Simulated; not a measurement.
# C5H8B2O at 2 levels of theory: results, times and hardware

C5H8B2O (SMILES BC1=CBC(OC)=C1) has 16 atoms, and is taken here as neutral and with spin multiplicity 1. A run at the r²SCAN-D4/def2-SVP level (152 basis functions) needed 7.5 s, on 2 threads of an Intel Xeon at 2.5 GHz (Skylake/Cascade Lake). Every run below took under ten seconds.

Neighbour distances include: C–O 1.36 to 1.41 Å, C–C 1.34 to 1.49 Å, B–C 1.54 to 1.59 Å, C–H 1.08 to 1.10 Å. Single points, run with an electronic-structure code. Each one ran with 2 threads of an Intel Xeon at 2.5 GHz (Skylake/Cascade Lake).
- r²SCAN-D4 (def2-SVP, 152 functions; no search from other starts): 7.5 s; energy −319.73543 hartree, HOMO–LUMO gap 0.99 eV
- HF (STO-3G, 48 functions): 1.4 s; energy −314.18845 hartree

No cost ratio is given, since the runs differ in settings.

The r²SCAN-D4/def2-SVP run was launched with `dft run input.yaml --threads 2 --pin off --max-ram 5220MiB --events-out events.jsonl --progress --plain --runs-dir runs`.

Times are wall-clock times, each measured once on a shared host, where other jobs can slow it. The program was a development build of December 2026, and later builds may differ in speed. Unless noted, its times include a search for a lower state from other starts. Results belong to these settings; their convergence is not shown here.
